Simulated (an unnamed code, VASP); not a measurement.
# What r²SCAN cost for BeLu2Te4

The system is a crystal of composition BeLu2Te4. A relaxation of cell and atoms at the r²SCAN+rVV10 level (7 atoms, 6×6×4 k mesh) finished in 5.0 min in the unnamed code, on 4 threads of an Arm Neoverse V1.

Starting cell: 7 atoms, space group C2/m, edges of 7.762, 7.762 and 7.037 Å, angles of 118.7°, 118.7° and 30.9°, 26.99 Å³ per atom. Relaxation of cell and atoms, run with the unnamed code. Settings: plane waves to 500 eV with PAW; a 6×6×4 k mesh; no spin polarisation. r²SCAN+rVV10 took 5.0 min on 4 threads of an Arm Neoverse V1. Result: relaxed volume 28.35 Å³/atom, gap 0.80 eV.

The cell is the same as at the start above. Single point with forces and stress, run with VASP 6.6.1. Settings: plane waves to 600 eV with PAW (Be, Lu, Te); a 6×6×4 k mesh; no spin polarisation; PBEsol. Result: gap 0.22 eV, pressure 0.2 GPa, largest force 0.028 eV/Å.

The r²SCAN+rVV10 run was launched with `dft run input.yaml --threads 4 --pin off --max-ram 4608MiB --backend cpu --events-out ev --progress --plain --runs-dir out`.

Times are wall-clock times, each measured once on a host shared with other jobs, which makes it rough. The times of the unnamed code are those of a development build of December 2026. Gaps are read on the k mesh, which can miss the band edges. Results belong to these settings; their convergence is not shown here.
